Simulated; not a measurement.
# The cost of calculations on C4H7BO

C4H7BO (SMILES BC=CC=CO) has 13 atoms, and is taken here as neutral and with spin multiplicity 1. A run at the CCSD(T)/def2-SVP level (119 basis functions) needed 30 s, on 2 threads of an Intel Xeon at 2.5 GHz (Skylake/Cascade Lake).

Neighbour distances include: C–O 1.35 Å, C–C 1.36 to 1.44 Å, B–C 1.53 Å, O–H 0.97 Å. Single points, run with an electronic-structure code. Hardware for each run: 2 threads of an Intel Xeon at 2.5 GHz (Skylake/Cascade Lake).

| Method | Basis | Energy (hartree) | Correlation energy (hartree) | Wall time | Notes |
| --- | --- | --- | --- | --- | --- |
| MP2 | def2-TZVPP (284 functions) | −256.11633 | −0.97896 | 22 s | 6 frozen orbitals |
| CCSD(T) | def2-SVP (119 functions) | −255.72809 | −0.88166 | 30 s | 6 frozen orbitals |

No cost ratio is given, since the runs differ in settings.

Another geometry was used too. Neighbour distances include: C–O 1.35 Å, C–C 1.34 to 1.43 Å, B–C 1.53 Å, O–H 0.96 Å. Single point, computed with an electronic-structure code. Settings: def2-SVP (119 functions); no search from other starts. r²SCAN-D4 took 9.4 s on 2 threads of an Intel Xeon at 2.5 GHz (Skylake/Cascade Lake). Result: energy −256.30814 hartree, HOMO–LUMO gap 3.23 eV.

The CCSD(T)/def2-SVP run was launched with `dft run input.yaml --threads 2 --pin off --max-ram 5220MiB --events-out events.jsonl --progress --plain --runs-dir runs`.

Each time is the wall time of a single run on a host shared with other jobs, which makes it rough. The program was a development build of December 2026, and later builds may differ in speed. Unless noted, its times include a search for a lower state from other starts. The results hold for the settings shown, and need not be converged.
